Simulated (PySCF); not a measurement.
# Au2H4O3: results and run times by method

Au2H4O3 has 9 atoms, and is taken here as neutral and with spin multiplicity 1. A run at the TPSSh level (126 basis functions) needed 12 s in PySCF, on 2 threads of an Arm Neoverse V1, building on an earlier run. Every run below took under a minute.

Neighbour distances: Au–O 1.91 to 2.15 Å, O–H 0.98 Å. Single points with forces, computed with PySCF 2.14.0. Settings: Au def2-SVP with ECP60, O def2-SVP, H def2-SVP (126 functions); density fitting; started from an earlier run. Hardware for each run: 2 threads of an Arm Neoverse V1.
- BLYP: 11 s; energy −499.26334 hartree, HOMO–LUMO gap 1.26 eV
- BP86: 10 s; energy −499.63021 hartree, HOMO–LUMO gap 1.34 eV
- r²SCAN: 14 s; energy −499.33684 hartree, HOMO–LUMO gap 1.79 eV
- TPSSh: 12 s; energy −499.24021 hartree, HOMO–LUMO gap 2.38 eV

No ratio to BLYP is drawn for r²SCAN or TPSSh, because of a start from an earlier run.

The TPSSh run was launched with `OMP_NUM_THREADS=2 python run.py`.

Times are wall-clock times, each measured once on a host shared with other jobs, which makes it rough. The results hold for the settings shown, and need not be converged.
